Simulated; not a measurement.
# C5H6ClNS: results and run times by method

C5H6ClNS (SMILES CC(C#N)C(S)=CCl) has 14 atoms, and is taken here as neutral and with spin multiplicity 1. A run at the CCSD(T)/def2-SVP level (150 basis functions) finished in 69 s, on 2 threads of an Arm Neoverse V2. Every run below took under five minutes.

Neighbour distances include: C–Cl 1.74 Å, C–S 1.78 Å, C–N 1.17 Å, C–C 1.35 to 1.55 Å. Single points, run with an electronic-structure code. Hardware for each run: 2 threads of an Arm Neoverse V2.
- MP2 (def2-TZVPP, 354 functions; 16 frozen orbitals): 25 s; energy −1105.75461 hartree, correlation energy −1.37161 hartree
- CCSD(T) (def2-SVP, 150 functions; 16 frozen orbitals): 69 s; energy −1105.01507 hartree, correlation energy −1.20555 hartree

No ratio is drawn from the two times, since the runs differ in settings.

Another geometry was used too. Neighbour distances include: C–Cl 1.73 Å, C–S 1.76 Å, C–N 1.14 Å, C–C 1.33 to 1.54 Å. Single point, run with an electronic-structure code. Settings: def2-SVP (150 functions); no search from other starts. r²SCAN-D4 took 4.5 s on 2 threads of an Arm Neoverse V2. Result: energy −1106.59126 hartree, HOMO–LUMO gap 4.67 eV.

The CCSD(T)/def2-SVP run was launched with `dft run input.yaml --threads 2 --pin off --max-ram 5220MiB --events-out events.jsonl --progress --plain --runs-dir runs`.

Times are wall-clock times, each measured once on a shared host, where other jobs can slow it. The program was a development build of December 2026, and later builds may differ in speed. Unless noted, its times include a search for a lower state from other starts. The results hold for the settings shown, and need not be converged.
